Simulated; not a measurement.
# The cost of calculations on BN2H

BN2H (SMILES [BH][N+]#N) has 4 atoms, and is taken here with a charge of +1 and with spin multiplicity 2. A run at the CCSD(T)/def2-TZVPP level (107 basis functions) needed 16 s, on 2 threads of an AMD EPYC (Zen 3). Every run below took under a minute.

Neighbour distances: N–N 1.14 Å, B–N 1.35 Å, B–H 1.17 Å. Single points, computed with an electronic-structure code. Settings: unrestricted. Hardware for each run: 2 threads of an AMD EPYC (Zen 3).

| Method | Basis | Energy (hartree) | Correlation energy (hartree) | Wall time | Notes |
| --- | --- | --- | --- | --- | --- |
| PBE0 | def2-TZVPD (120 functions) | −134.42082 | – | 4.8 s | also forces |
| CCSD(T) | def2-TZVPP (107 functions) | −134.30468 | −0.45629 | 16 s | 3 frozen orbitals |

No ratio is drawn from the two times, since the runs differ in settings.

Another geometry was used too. Neighbour distances: N–N 1.13 Å, B–N 1.33 Å, B–H 1.15 Å. Single point, computed with an electronic-structure code. Settings: def2-SVP (47 functions); unrestricted; no search from other starts. r²SCAN-D4 took 11 s on 2 threads of an AMD EPYC (Zen 3). Result: energy −134.35039 hartree.

The CCSD(T)/def2-TZVPP run was launched with `dft run input.yaml --threads 2 --pin off --max-ram 4350MiB --events-out events.jsonl --progress --plain --runs-dir runs`.

Each time is the wall time of a single run on a shared host, where other jobs can slow it. The program was a development build of December 2026, and later builds may differ in speed. Unless noted, its times include a search for a lower state from other starts. The results hold for the settings shown, and need not be converged.
